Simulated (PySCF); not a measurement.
# What CAM-B3LYP and PBE0 cost for C4H7ClO2

C4H7ClO2 (SMILES ClCC1COCO1) has 14 atoms, and is taken here as neutral and with spin multiplicity 1. An NMR calculation at the PBE0/pcSseg-1 level (161 basis functions) finished in 53 s in PySCF, on 1 thread of an Intel Xeon at 2.5 GHz. Every run below took under five minutes.

Neighbour distances: C–Cl 1.79 Å, C–O 1.39 to 1.41 Å, C–C 1.51 to 1.54 Å, C–H 1.10 to 1.11 Å. TDDFT calculation with polarisability, run with PySCF 2.14.0 (with in-house routines). Settings: def2-SVPD (209 functions); density fitting; continuum solvent, acetonitrile. CAM-B3LYP (6 singlets) took 76 s on 1 thread of an Intel Xeon at 2.5 GHz. Result: lowest singlet excitation 7.30 eV, HOMO–LUMO gap 10.48 eV.

The geometry is the same as above. NMR calculation, run with PySCF 2.14.0 (with in-house routines). Settings: pcSseg-1 (161 functions); density fitting; continuum solvent, chloroform. PBE0 took 53 s on 1 thread of an Intel Xeon at 2.5 GHz. Result: mean C shielding 110.4 ppm, mean H shielding 27.15 ppm, HOMO–LUMO gap 8.49 eV.

Each time is the wall time of a single run on a host shared with other jobs, which makes it rough. The results hold for the settings shown, and need not be converged.
